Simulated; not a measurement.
# AlH4TeO: results and run times by method

AlH4TeO has 7 atoms, and is taken here with a charge of +1 and with spin multiplicity 1. A run at the CCSD(T)/def2-TZVPP level (179 basis functions) needed 17 s, on 2 threads of an AMD EPYC 9R45 (Zen 5). Every run below took under a minute.

Neighbour distances include: Al–Te 2.47 Å, Al–O 1.89 Å, Te–H 1.66 Å, Al–H 1.56 Å. Single points, run with an electronic-structure code. Settings: def2-TZVPP (179 functions); core potential. Each run used 2 threads of an AMD EPYC 9R45 (Zen 5).
- PBE-D4: 0.65 s; energy −587.69915 hartree
- r²SCAN-D4: 1.2 s; energy −587.96556 hartree
- B3LYP-D4: 0.85 s; energy −588.04748 hartree
- PBE0-D4: 0.90 s; energy −587.74287 hartree, HOMO–LUMO gap 5.42 eV
- ωB97M-V: 2.7 s; energy −587.84775 hartree
- CCSD(T) (10 frozen orbitals): 17 s; energy −586.78242 hartree, correlation energy −0.80042 hartree

With matching settings and hardware, ωB97M-V took about 2.2 times as long as r²SCAN-D4, and CCSD(T) about 13 times. No ratio to r²SCAN-D4 is drawn for B3LYP-D4 or PBE0-D4, because of a very short run.

The CCSD(T) run was launched with `dft run in.yaml --threads 2 --pin off --events-out ev --progress --plain --max-ram 4352MiB`.

Each time is the wall time of a single run on a host shared with other jobs, which makes it rough. The times of the program are those of a development build of December 2026. Unless noted, its times include a search for a lower state from other starts. Results belong to these settings; their convergence is not shown here.
